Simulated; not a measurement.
# The cost of calculations on Os2O6

Os2O6 has 8 atoms, and is taken here as neutral and with spin multiplicity 1. A run at the CCSD(T)/def2-SVP level (148 basis functions) took 3.2 min, on 4 threads of an Arm Neoverse V2, building on an earlier run. Every run below took under five minutes.

Neighbour distances: Os–Os 2.52 Å, Os–O 1.67 to 1.97 Å, O–O 1.39 Å. Single points, computed with an electronic-structure code. Settings: no search from other starts; core potential; started from an earlier run. Hardware for each run: 4 threads of an Arm Neoverse V2.

| Method | Basis | Energy (hartree) | Correlation energy (hartree) | HOMO–LUMO gap (eV) | Dipole (D) | Wall time | Notes |
| --- | --- | --- | --- | --- | --- | --- | --- |
| PBE-D4 | def2-TZVP (266 functions) | −632.49200 | – | 0.83 | 0.43 | 4.3 s | also forces |
| revPBE-D4 | def2-TZVP (266 functions) | −632.87806 | – | 0.84 | – | 3.9 s |  |
| r²SCAN-D4 | def2-TZVP (266 functions) | −632.67200 | – | 0.97 | – | 8.0 s |  |
| B3LYP-D4 | def2-TZVP (266 functions) | −632.80552 | – | 2.03 | – | 6.5 s |  |
| PBE0-D4 | def2-TZVP (266 functions) | −632.23945 | – | 2.33 | – | 9.0 s |  |
| r²SCANh-D4 | def2-TZVP (266 functions) | −632.54643 | – | 1.54 | – | 10 s |  |
| MP2 | def2-TZVP (266 functions) | −631.23872 | −2.60885 | – | – | 33 s | 6 frozen orbitals |
| CCSD(T) | def2-SVP (148 functions) | −630.10543 | −2.12533 | – | – | 3.2 min | 6 frozen orbitals |

No ratio to PBE-D4/def2-TZVP is drawn for the higher levels, since the runs differ in settings. The T1 diagnostic reaches 0.048, so coupled cluster is less dependable here than usual.

The CCSD(T)/def2-SVP run was launched with `dft run in.yaml --threads 4 --pin off --events-out ev --progress --plain --max-ram 4787MiB`.

Times are wall-clock times, each measured once on a shared host, where other jobs can slow it. The program was a development build of December 2026, and later builds may differ in speed. The results hold for the settings shown, and need not be converged.
